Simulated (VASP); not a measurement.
# In2Ga2P4: results and run times by method

The system is an interface cell of composition In2Ga2P4. A run at the HSE06 level (8 atoms, 4×4×1 k mesh) needed 36 min in VASP, with 1 MPI rank on an AMD EPYC (Zen 5).

Cell: 8 atoms, edges of 4.149, 4.149 and 12.953 Å, angles of 90°, 90° and 120°. Single points with forces and stress, run with VASP 6.6.1. Settings: plane waves to 400 eV with PAW (Ga_d, In_d, P); no spin polarisation.

| Method | k mesh | Gap (eV) | Largest force (eV/Å) | Wall time | Hardware | Notes |
| --- | --- | --- | --- | --- | --- | --- |
| PBEsol | 6×6×2 | 0.26 | 0.006 | 83 s | 1 MPI rank, Intel Xeon | also fields on a grid |
| HSE06 | 4×4×1 | 1.02 | 0.062 | 36 min | 1 MPI rank, AMD EPYC (Zen 5) |  |

No ratio is drawn from the two times, since the runs differ in hardware and settings. The time of HSE06 includes a first step with PBE, which took 28 s.

Each step of the HSE06 run was launched with `mpirun -np 1 vasp_std > vasp.out`.

Times are wall-clock times, each measured once on a host shared with other jobs, which makes it rough. Gaps lie between the cell's highest filled and lowest empty level on the k mesh. The results hold for the settings shown, and need not be converged.
